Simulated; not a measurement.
# What PBE and PBE0 cost for C5H5Al

C5H5Al has 11 atoms, and is taken here as neutral and with spin multiplicity 3, which need not be its ground state. A run at the PBE0-D4/def2-TZVP level (222 basis functions) finished in 32 s, on 4 threads of an Intel Xeon Platinum 8488C (Sapphire Rapids). Every run below took under a minute.

Neighbour distances: Al–C 2.36 Å, C–C 1.42 Å, C–H 1.09 Å. Single points, computed with an electronic-structure code. Settings: def2-TZVP (222 functions); unrestricted; no search from other starts. Each run used 4 threads of an Intel Xeon Platinum 8488C (Sapphire Rapids).
- PBE-D4 (started from an earlier run): 17 s; energy −435.52970 hartree
- r²SCAN-D4 (started from an earlier run): 45 s; energy −435.77552 hartree
- PBE0-D4: 32 s; energy −435.57350 hartree

No ratio to PBE-D4 is drawn for r²SCAN-D4 or PBE0-D4, because of different settings or a start from an earlier run.

The PBE0-D4 run was launched with `dft run in.yaml --threads 4 --pin off --events-out ev --progress --plain --max-ram 4787MiB`.

Times are wall-clock times, each measured once on a shared host, where other jobs can slow it. The program was a development build of December 2026, and later builds may differ in speed. Results belong to these settings; their convergence is not shown here.
